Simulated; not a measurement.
# BSiF5 at 2 levels of theory: results, times and hardware

BSiF5 has 7 atoms, and is taken here with a charge of +1 and with spin multiplicity 2. A run at the PBE0-DH/def2-TZVPD level (280 basis functions) finished in 9.0 s, on 4 threads of an Intel Xeon 6975P-C (Granite Rapids).

Neighbour distances: Si–F 1.60 Å, B–Si 2.02 Å, B–F 1.31 Å. Single point, computed with an electronic-structure code. Settings: def2-SVPD (159 functions); unrestricted. PBE0 took 4.8 s on 2 threads of an Intel Xeon Platinum 8488C (Sapphire Rapids). Result: energy −812.29114 hartree.

Another geometry was used too. Neighbour distances: Si–F 1.54 to 1.59 Å, B–Si 2.04 Å, B–F 1.28 to 1.36 Å. The geometry need not be a minimum. Single point, run with an electronic-structure code. Settings: def2-TZVPD (280 functions); unrestricted. PBE0-DH (11 frozen orbitals) took 9.0 s on 4 threads of an Intel Xeon 6975P-C (Granite Rapids). Result: energy −813.00102 hartree.

The PBE0-DH/def2-TZVPD run was launched with `dft run in.yaml --threads 4 --pin off --events-out ev --progress --plain --max-ram 10444MiB`.

Each time is the wall time of a single run on a host shared with other jobs, which makes it rough. The times of the program are those of a development build of December 2026. Unless noted, its times include a search for a lower state from other starts. The results hold for the settings shown, and need not be converged.
